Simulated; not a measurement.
C3H6ClFO: results and run times by method

C3H6ClFO has 12 atoms, and is taken here with a charge of +1 and with spin multiplicity 2. A run at the B3LYP-D3(BJ)/def2-SVPD level (181 basis functions) took 29 s, on 4 threads of an Arm Neoverse V1. Every run below took under a minute.

Neighbour distances include: C–Cl 1.82 Å, C–F 1.37 Å, C–O 1.35 Å, C–C 1.51 Å. Single points with forces, run with an electronic-structure code. Each one ran with 4 threads of an Arm Neoverse V1.

Method            Basis                      Energy (hartree)  Wall time  Notes
B3LYP-D3(BJ)      def2-SVPD (181 functions)  −752.49245        29 s       restricted open-shell
BHLYP-D3(BJ)-ATM  6-31++G** (148 functions)  −752.65238        16 s       unrestricted

No cost ratio is given, since the runs differ in settings.

The B3LYP-D3(BJ)/def2-SVPD run was launched with:
    dft run in.yaml --threads 4 --pin off --events-out ev --progress --plain --max-ram 10444MiB

Times are wall-clock times, each measured once on a shared host, where other jobs can slow it. The program was a development build of December 2026, and later builds may differ in speed. Unless noted, its times include a search for a lower state from other starts. Results belong to these settings; their convergence is not shown here.
